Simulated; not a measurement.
# What LDA and CCSD(T) cost for BH3Se2

BH3Se2 has 6 atoms, and is taken here as neutral and with spin multiplicity 1. A run at the CCSD(T)/def2-TZVPP level (169 basis functions) finished in 63 s, on 2 threads of an Arm Neoverse V2. Every run below took under five minutes.

Neighbour distances: Se–Se 2.33 Å, B–Se 2.04 to 2.14 Å, Se–H 1.48 Å, B–H 1.19 Å. Single points, computed with an electronic-structure code. Hardware for each run: 2 threads of an Arm Neoverse V2.

| Method | Basis | Energy (hartree) | Correlation energy (hartree) | HOMO–LUMO gap (eV) | Dipole (D) | Wall time | Notes |
| --- | --- | --- | --- | --- | --- | --- | --- |
| LDA | def2-TZVPP (169 functions) | −4822.63526 | – | 2.40 | – | 1.1 s |  |
| BLYP-D4 | def2-TZVPP (169 functions) | −4829.84352 | – | 2.47 | – | 2.0 s |  |
| B97M-V | def2-TZVPP (169 functions) | −4828.91251 | – | 3.13 | – | 9.5 s |  |
| r²SCAN-D4 | def2-TZVPP (169 functions) | −4829.73984 | – | 2.88 | 2.06 | 5.0 s | also forces |
| HSE06-D4 | def2-TZVPP (169 functions) | −4829.18374 | – | 3.76 | – | 3.3 s |  |
| LC-ωPBE | def2-TZVPP (169 functions) | −4829.09659 | – | 9.37 | – | 2.7 s |  |
| PBE0-D4 | def2-TZVPP (169 functions) | −4829.17988 | – | 4.54 | – | 2.7 s |  |
| PBE-QIDH | def2-TZVPP (169 functions) | −4828.53620 | – | – | – | 6.0 s | 19 frozen orbitals |
| MP2 | def2-QZVPP (325 functions) | −4827.50170 | −1.27970 | – | – | 19 s | 19 frozen orbitals |
| RPA@PBE | def2-TZVPP (169 functions) | −4827.12011 | −1.04097 | – | – | 4.2 s | 19 frozen orbitals |
| CCSD(T) | def2-TZVPP (169 functions) | −4826.83974 | −0.71375 | – | – | 63 s | 19 frozen orbitals |

At the same numerical settings on the same kind of machine, PBE-QIDH/def2-TZVPP took about 5.2 times as long as LDA/def2-TZVPP, RPA@PBE/def2-TZVPP about 3.6 times and CCSD(T)/def2-TZVPP about 55 times. No ratio to LDA/def2-TZVPP is drawn for r²SCAN-D4/def2-TZVPP or MP2/def2-QZVPP, since the runs differ in settings.

The CCSD(T)/def2-TZVPP run was launched with `dft run in.yaml --threads 2 --pin off --events-out ev --progress --plain --max-ram 4352MiB`.

Each time is the wall time of a single run on a host shared with other jobs, which makes it rough. The times of the program are those of a development build of December 2026. Unless noted, its times include a search for a lower state from other starts. The results hold for the settings shown, and need not be converged.
